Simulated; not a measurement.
# CHGeP: results and run times by method

CHGeP has 4 atoms, and is taken here as neutral and with spin multiplicity 5, which need not be its ground state. A run at the CCSDTQ/STO-3G level (33 basis functions) took 1.7 min, on 1 thread of an Arm Neoverse N1. Every run below took under ten minutes.

Neighbour distances: Ge–C 1.83 Å, C–P 1.57 Å, Ge–H 1.54 Å. Single points, run with an electronic-structure code. Each one ran with 1 thread of an Arm Neoverse N1.

| Method | Basis | Energy (hartree) | Correlation energy (hartree) | Dipole (D) | Wall time | Notes |
| --- | --- | --- | --- | --- | --- | --- |
| LDA | cc-pVDZ (64 functions) | −2451.97344 | – | – | 6.0 s | unrestricted |
| PBE | cc-pVDZ (64 functions) | −2456.24934 | – | – | 11 s | unrestricted |
| r²SCAN | cc-pVDZ (64 functions) | −2456.72022 | – | 1.55 | 30 s | unrestricted; also forces |
| HF | cc-pVDZ (64 functions) | −2454.32811 | – | – | 15 s | unrestricted |
| B3LYP | cc-pVDZ (64 functions) | −2456.83299 | – | – | 11 s | unrestricted |
| HSE06 | cc-pVDZ (64 functions) | −2456.32888 | – | – | 13 s | unrestricted |
| ωB97M-V | cc-pVDZ (64 functions) | −2456.61616 | – | 1.30 | 78 s | unrestricted; also forces |
| B2PLYP | cc-pVDZ (64 functions) | −2456.17839 | – | – | 13 s | 20 frozen orbitals; unrestricted |
| RPA@PBE | cc-pVDZ (64 functions) | −2454.74659 | −0.46422 | – | 16 s | 20 frozen orbitals; unrestricted |
| SC-NEVPT2(4,7) | STO-3G (33 functions) | −2426.48075 | – | – | 3.2 s | frozen core; restricted open-shell |
| CCSD(T) | cc-pVDZ (64 functions) | −2454.62212 | −0.29402 | – | 65 s | 20 frozen orbitals; unrestricted; also forces |
| CCSDT(Q) | cc-pVDZ (64 functions) | −2454.62875 | −0.30064 | – | 7.2 min | 20 frozen orbitals; unrestricted |
| CCSDTQ | STO-3G (33 functions) | −2426.53985 | −0.14311 | – | 1.7 min | 20 frozen orbitals; restricted open-shell |

No ratio to PBE/cc-pVDZ is drawn for the higher levels, because of different settings or searches for a lower state. ⟨S²⟩ of the unrestricted determinant reaches 6.16, against 6.00 for a pure spin state. CCSDT(Q)/cc-pVDZ lies 6.63 millihartree below CCSD(T)/cc-pVDZ.

The CCSDTQ/STO-3G run was launched with `dft run in.yaml --threads 1 --pin off --events-out ev --progress --plain --max-ram 2393MiB`.

Each time is the wall time of a single run on a host shared with other jobs, which makes it rough. The program was a development build of December 2026, and later builds may differ in speed. Unless noted, its times include a search for a lower state from other starts. The results hold for the settings shown, and need not be converged.
